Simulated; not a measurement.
# How long does HSE06 take for CuGe54?

The system is a supercell of composition CuGe54 with a charge of +1 per cell. A run at the HSE06 level (55 atoms, 1×1×1 shifted k mesh) finished in 47 s, on one NVIDIA H100 GPU and 2 threads of an AMD EPYC 7R13 (Zen 3).

Cell: 55 atoms, edges of 12.032 Å, angles of 60°, 22.40 Å³ per atom. Single points with forces, run with an electronic-structure code. Settings: no spin polarisation. Hardware for each run: one NVIDIA H100 GPU and 2 threads of an AMD EPYC 7R13 (Zen 3).

| Method | Basis | k mesh | Gap (eV) | Largest force (eV/Å) | Wall time |
| --- | --- | --- | --- | --- | --- |
| PBE | PAW (an earlier set), 420 eV | 2×2×2 shifted | 0.29 | 0.278 | 5.5 s |
| r²SCAN | PAW (an earlier set), 500 eV | 1×1×1 shifted | 0.53 | 0.170 | 6.7 s |
| HSE06 | PAW (an earlier set), 420 eV | 1×1×1 shifted | – | 0.251 | 47 s |

No ratio to PBE is drawn for r²SCAN or HSE06, since the runs differ in settings. At one k point in this cell, the results of HSE06 may be off.

Each time is the wall time of a single run on a host shared with other jobs, which makes it rough. Other jobs may have used the GPU too. The program was a development build of December 2026, and later builds may differ in speed. Gaps lie between the cell's highest filled and lowest empty level on the k mesh. Results belong to these settings; their convergence is not shown here.
